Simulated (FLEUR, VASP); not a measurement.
# What r²SCAN cost for Y4

The system is a slab of composition Y4. A relaxation of the atoms at the r²SCAN level (4 atoms, 5×5×1 k mesh) finished in 13 min in VASP, with 1 MPI rank on an AMD EPYC 7R13 (Zen 3).

Starting cell: 4 atoms, edges of 3.647, 3.647 and 20.596 Å, angles of 90°, 90° and 120°. Relaxation of the atoms, run with VASP 6.6.1. Settings: plane waves to 520 eV with PAW (Y_sv); a 5×5×1 k mesh; no spin polarisation. r²SCAN took 13 min with 1 MPI rank on an AMD EPYC 7R13 (Zen 3). Result: no gap.

The time of r²SCAN includes a first step with PBE, which took 80 s.

Another structure of this composition: 4 atoms, edges of 3.514, 3.514 and 23.608 Å, angles of 90°, 90° and 120°. Single point, computed with FLEUR MaX-R8.1 (later development tree). Settings: all-electron FLAPW; a 9×9×1 k mesh; no spin polarisation; PBEsol. Result: no gap.

Each step of the r²SCAN run was launched with `mpirun -np 1 vasp_std > vasp.out`.

Times are wall-clock times, each measured once on a shared host, where other jobs can slow it. The results hold for the settings shown, and need not be converged.
